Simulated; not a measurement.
# The cost of calculations on CH4N2OSi

CH4N2OSi has 9 atoms, and is taken here with a charge of −1 and with spin multiplicity 2. A run at the CAM-B3LYP-D3(BJ)/6-31G level (57 basis functions) took 3.1 s, on 2 threads of an Arm Neoverse V1. Every run below took under a minute.

Neighbour distances include: Si–N 1.75 to 1.77 Å, Si–C 2.09 Å, C–O 1.33 Å, C–N 1.30 to 1.38 Å. Single point with forces, run with an electronic-structure code. Settings: 6-31G (57 functions); unrestricted; density fitting. CAM-B3LYP-D3(BJ) took 3.1 s on 2 threads of an Arm Neoverse V1. Result: energy −514.39419 hartree.

Another geometry was used too. Neighbour distances include: Si–N 1.62 to 1.70 Å, Si–C 2.10 Å, C–O 1.29 Å, C–N 1.33 to 1.45 Å. The geometry need not be a minimum. Single point with forces, run with an electronic-structure code. Settings: def2-SVP (94 functions); unrestricted. BLYP-D4 took 10 s on 2 threads of an Arm Neoverse V1. Result: energy −514.31367 hartree.

The CAM-B3LYP-D3(BJ)/6-31G run was launched with `dft run in.yaml --threads 2 --pin off --events-out ev --progress --plain --max-ram 4352MiB`.

Each time is the wall time of a single run on a host shared with other jobs, which makes it rough. The program was a development build of December 2026, and later builds may differ in speed. Unless noted, its times include a search for a lower state from other starts. Results belong to these settings; their convergence is not shown here.
